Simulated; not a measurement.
# How long does r²SCAN take for Ca2Hf30O64?

The system is a supercell of composition Ca2Hf30O64. A run at the r²SCAN level (96 atoms, 1×1×1 shifted k mesh) finished in 8.2 s, on one NVIDIA H100 GPU and 4 threads of an AMD EPYC 7R13 (Zen 3).

Cell: 96 atoms, edges of 10.192, 10.353 and 10.541 Å, angles of 90°, 99.6° and 90°, 11.42 Å³ per atom. Single point with forces, populations and analysis of states, run with an electronic-structure code. Settings: plane waves to 500 eV with PAW; a 1×1×1 shifted k mesh; no spin polarisation; symmetry off. r²SCAN took 8.2 s on one NVIDIA H100 GPU and 4 threads of an AMD EPYC 7R13 (Zen 3). Result: gap 0.07 eV, largest force 0.101 eV/Å.

Starting cell: 96 atoms, edges of 10.192, 10.353 and 10.541 Å, angles of 90°, 99.6° and 90°, 11.42 Å³ per atom. Its atoms' positions may differ from those above. Relaxation of the atoms, run with an electronic-structure code. Further output: populations and fields on a grid. Settings: plane waves to 420 eV with PAW; a 1×1×1 shifted k mesh; no spin polarisation; symmetry off. PBEsol took 21 s on one NVIDIA H100 GPU and 4 threads of an AMD EPYC 7R13 (Zen 3). Result: gap 0.04 eV.

The r²SCAN run was launched with `dft run in.yaml --threads 4 --pin off --max-ram 42750MiB --runs-dir r --events-out ev --progress --plain --backend cuda --devices 0, --max-vram 37GiB`.

Each time is the wall time of a single run on a host shared with other jobs, which makes it rough. Other jobs may have used the GPU too. The program was a development build of December 2026, and later builds may differ in speed. Gaps lie between the cell's highest filled and lowest empty level on the k mesh. The results hold for the settings shown, and need not be converged.
